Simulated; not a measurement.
# Timings for Si3H5O: HF and r²SCAN

Si3H5O (SMILES O=[SiH][SiH][SiH3]) has 9 atoms, and is taken here as neutral and with spin multiplicity 2. A run at the r²SCAN-D4/def2-SVP level (93 basis functions) needed 1.5 s, on 2 threads of an Intel Xeon 6975P-C (Granite Rapids). Every run below took under ten seconds.

Neighbour distances: Si–Si 2.27 to 2.29 Å, Si–O 1.51 Å, Si–H 1.46 to 1.48 Å. Single points, computed with an electronic-structure code. Settings: unrestricted. Hardware for each run: 2 threads of an Intel Xeon 6975P-C (Granite Rapids).
- r²SCAN-D4 (def2-SVP, 93 functions; no search from other starts): 1.5 s; energy −946.20312 hartree
- HF (STO-3G, 37 functions): 0.58 s; energy −933.48047 hartree

No cost ratio is given, since the runs differ in settings. ⟨S²⟩ of the unrestricted determinant reaches 1.26, against 0.75 for a pure spin state.

The r²SCAN-D4/def2-SVP run was launched with `dft run input.yaml --threads 2 --pin off --max-ram 4350MiB --events-out events.jsonl --progress --plain --runs-dir runs`.

Times are wall-clock times, each measured once on a host shared with other jobs, which makes it rough. The program was a development build of December 2026, and later builds may differ in speed. Unless noted, its times include a search for a lower state from other starts. Results belong to these settings; their convergence is not shown here.
